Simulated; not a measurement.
# How long does r²SCAN take for SrTa2O5?

The system is a crystal of composition SrTa2O5. A run at the r²SCAN level (8 atoms, 8×8×4 k mesh) needed 31 s, on 1 thread of an Arm Neoverse V1. Every run below took under five minutes.

Cell: 8 atoms, space group P4/mmm, edges of 3.962, 3.962 and 7.308 Å, angles of 90°, 14.34 Å³ per atom. Single points with forces and stress, computed with an electronic-structure code. Settings: an 8×8×4 k mesh; no spin polarisation. Each one ran with 1 thread of an Arm Neoverse V1.
- PBE (plane waves to 420 eV with PAW; also bands on a path, DOS, Bader charges, populations and fields on a grid): 2.2 min; no gap, pressure 0.0 GPa, largest force 0.002 eV/Å
- r²SCAN (plane waves to 500 eV with PAW): 31 s; no gap, pressure −4.2 GPa, largest force 0.109 eV/Å

No cost ratio is given, since the runs differ in settings.

The r²SCAN run was launched with `dft run input.yaml --threads 1 --pin off --max-ram 2560MiB --backend cpu --events-out ev --progress --plain --runs-dir out`.

Times are wall-clock times, each measured once on a shared host, where other jobs can slow it. The times of the program are those of a development build of December 2026. Results belong to these settings; their convergence is not shown here.
